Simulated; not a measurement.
# C22H16F6S4 at 2 levels of theory: results, times and hardware

C22H16F6S4 (SMILES Cc1cc(-c2sc(C(F)(F)F)cc2C)sc1-c1cc(C)c(-c2cc(C)c(C(F)(F)F)s2)s1) has 48 atoms, and is taken here as neutral and with spin multiplicity 3, which need not be its ground state. A run at the PBE0-D4/def2-SVP level (544 basis functions) needed 12 s, on one NVIDIA H100 GPU and 2 threads of an AMD EPYC 7R13 (Zen 3). Every run below took under a minute.

Neighbour distances: C–S 1.73 to 1.75 Å, C–F 1.35 to 1.36 Å, C–C 1.38 to 1.50 Å, C–H 1.10 to 1.11 Å. Single points, run with an electronic-structure code. Settings: def2-SVP (544 functions); unrestricted; no search from other starts; density fitting. Each one ran with one NVIDIA H100 GPU and 2 threads of an AMD EPYC 7R13 (Zen 3).

| Method | Energy (hartree) | Wall time | Notes |
| --- | --- | --- | --- |
| PBE-D4 | −3035.99803 | 6.0 s | started from an earlier run |
| PBE0-D4 | −3036.17111 | 12 s |  |

No ratio is drawn from the two times, since the runs differ in settings.

The PBE0-D4 run was launched with `dft run in.yaml --threads 2 --pin off --events-out ev --progress --plain --max-ram 22528MiB --backend cuda --devices 0, --max-vram 18GiB`.

Each time is the wall time of a single run on a shared host, where other jobs can slow it. Other jobs may have used the GPU too. The program was a development build of December 2026, and later builds may differ in speed. Results belong to these settings; their convergence is not shown here.
